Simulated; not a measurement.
# The cost of calculations on CH6FGeIn

CH6FGeIn (SMILES [CH3][In]([F])[GeH3]) has 10 atoms, and is taken here as neutral and with spin multiplicity 1. A run at the CCSD(T)/def2-SVP level (116 basis functions) finished in 30 s, on 2 threads of an Arm Neoverse V1. Every run below took under a minute.

Neighbour distances include: In–Ge 2.62 Å, In–F 2.00 Å, In–C 2.17 Å, Ge–H 1.55 Å. Single points, computed with an electronic-structure code. Settings: core potential. Hardware for each run: 2 threads of an Arm Neoverse V1.
- PBE0 (def2-TZVPD, 241 functions; also forces): 15 s; energy −2408.38445 hartree, HOMO–LUMO gap 5.76 eV, dipole 3.50 D
- MP2 (def2-TZVPP, 244 functions; 15 frozen orbitals): 10 s; energy −2406.45517 hartree, correlation energy −0.98445 hartree
- CCSD(T) (def2-SVP, 116 functions; 15 frozen orbitals): 30 s; energy −2405.73852 hartree, correlation energy −0.71249 hartree

No ratio to PBE0/def2-TZVPD is drawn for MP2/def2-TZVPP or CCSD(T)/def2-SVP, since the runs differ in settings.

Another geometry was used too. Neighbour distances include: In–Ge 2.64 Å, In–F 2.00 Å, In–C 2.24 Å, Ge–H 1.52 Å. Single point, computed with an electronic-structure code. Settings: def2-SVP (116 functions); no search from other starts; core potential. r²SCAN-D4 took 2.8 s on 2 threads of an Arm Neoverse V1. Result: energy −2408.34336 hartree.

The CCSD(T)/def2-SVP run was launched with `dft run input.yaml --threads 2 --pin off --max-ram 4350MiB --events-out events.jsonl --progress --plain --runs-dir runs`.

Each time is the wall time of a single run on a host shared with other jobs, which makes it rough. The times of the program are those of a development build of December 2026. Unless noted, its times include a search for a lower state from other starts. The results hold for the settings shown, and need not be converged.
